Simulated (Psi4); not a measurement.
# CH2F2O at 2 levels of theory: results, times and hardware

CH2F2O has 6 atoms, and is taken here with a charge of −1 and with spin multiplicity 2. A run at the B2PLYP/6-311+G** level (100 basis functions) needed 44 s in Psi4, on 1 thread of an Intel Xeon Platinum 8259CL (Cascade Lake). Every run below took under five minutes.

Neighbour distances: C–F 1.36 Å, C–O 1.35 Å, O–H 0.97 Å, C–H 1.09 Å. Single points, computed with Psi4 1.11. Settings: 6-311+G** (100 functions); unrestricted. Each one ran with 1 thread of an Intel Xeon Platinum 8259CL (Cascade Lake).

| Method | Energy (hartree) | Wall time | Notes |
| --- | --- | --- | --- |
| ωB97M-V | −314.18158 | 4.6 min |  |
| B2PLYP | −314.03878 | 44 s | 4 frozen orbitals; density fitting for correlation |

No ratio is drawn from the two times, since the runs differ in settings. The highest filled level lies above zero in at least one run, where the extra charge is then held only by the finite basis.

The B2PLYP run was launched with `psi4 --qcschema job.json -n 1 --memory 1600MB`.

Each time is the wall time of a single run on a shared host, where other jobs can slow it. Results belong to these settings; their convergence is not shown here.
